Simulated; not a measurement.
# How long does CCSD(T) take for InSi2H6?

InSi2H6 (SMILES [SiH3][SiH2][InH+]) has 9 atoms, and is taken here with a charge of +1 and with spin multiplicity 1. A run at the CCSD(T)/def2-TZVP level (160 basis functions) took 11 s, on 2 threads of an Intel Xeon 6975P-C (Granite Rapids). Every run below took under a minute.

Neighbour distances: In–Si 2.61 Å, Si–Si 2.37 Å, In–H 1.72 Å, Si–H 1.48 to 1.49 Å. Single points, run with an electronic-structure code. Settings: core potential. Hardware for each run: 2 threads of an Intel Xeon 6975P-C (Granite Rapids).
- PBE0 (def2-TZVPD, 196 functions; also forces): 3.6 s; energy −772.22705 hartree, HOMO–LUMO gap 5.54 eV
- CCSD(T) (def2-TZVP, 160 functions; 14 frozen orbitals): 11 s; energy −770.90568 hartree, correlation energy −0.55798 hartree

No ratio is drawn from the two times, since the runs differ in settings.

Another geometry was used too. Neighbour distances: In–Si 2.84 Å, Si–Si 2.40 Å, In–H 1.93 Å, Si–H 1.46 to 1.48 Å. Single point, computed with an electronic-structure code. Settings: def2-SVP (92 functions); no search from other starts; core potential. r²SCAN-D4 took 0.92 s on 2 threads of an Intel Xeon 6975P-C (Granite Rapids). Result: energy −772.26010 hartree, HOMO–LUMO gap 4.00 eV.

The CCSD(T)/def2-TZVP run was launched with `dft run input.yaml --threads 2 --pin off --max-ram 4350MiB --events-out events.jsonl --progress --plain --runs-dir runs`.

Each time is the wall time of a single run on a shared host, where other jobs can slow it. The program was a development build of December 2026, and later builds may differ in speed. Unless noted, its times include a search for a lower state from other starts. Results belong to these settings; their convergence is not shown here.
